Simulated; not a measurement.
# CH3Al2FGe at 3 levels of theory: results, times and hardware

CH3Al2FGe has 8 atoms, and is taken here as neutral and with spin multiplicity 1. A run at the CCSD(T)/def2-SVP level (111 basis functions) took 11 s, on 2 threads of an Arm Neoverse V2. Every run below took under a minute.

Neighbour distances: Ge–C 1.79 Å, Al–F 1.68 Å, Al–C 1.91 to 1.92 Å, Al–H 1.57 to 1.59 Å. Single points, computed with an electronic-structure code. Each one ran with 2 threads of an Arm Neoverse V2.

| Method | Basis | Energy (hartree) | Correlation energy (hartree) | HOMO–LUMO gap (eV) | Dipole (D) | Wall time | Notes |
| --- | --- | --- | --- | --- | --- | --- | --- |
| PBE0 | def2-TZVPD (244 functions) | −2701.09801 | – | 4.89 | 1.82 | 14 s | also forces |
| MP2 | def2-TZVPP (236 functions) | −2699.17569 | −0.78999 | – | – | 7.5 s | 21 frozen orbitals |
| CCSD(T) | def2-SVP (111 functions) | −2698.47659 | −0.69485 | – | – | 11 s | 21 frozen orbitals |

No ratio to PBE0/def2-TZVPD is drawn for MP2/def2-TZVPP or CCSD(T)/def2-SVP, since the runs differ in settings.

The CCSD(T)/def2-SVP run was launched with `dft run input.yaml --threads 2 --pin off --max-ram 4350MiB --events-out events.jsonl --progress --plain --runs-dir runs`.

Each time is the wall time of a single run on a shared host, where other jobs can slow it. The program was a development build of December 2026, and later builds may differ in speed. Unless noted, its times include a search for a lower state from other starts. The results hold for the settings shown, and need not be converged.
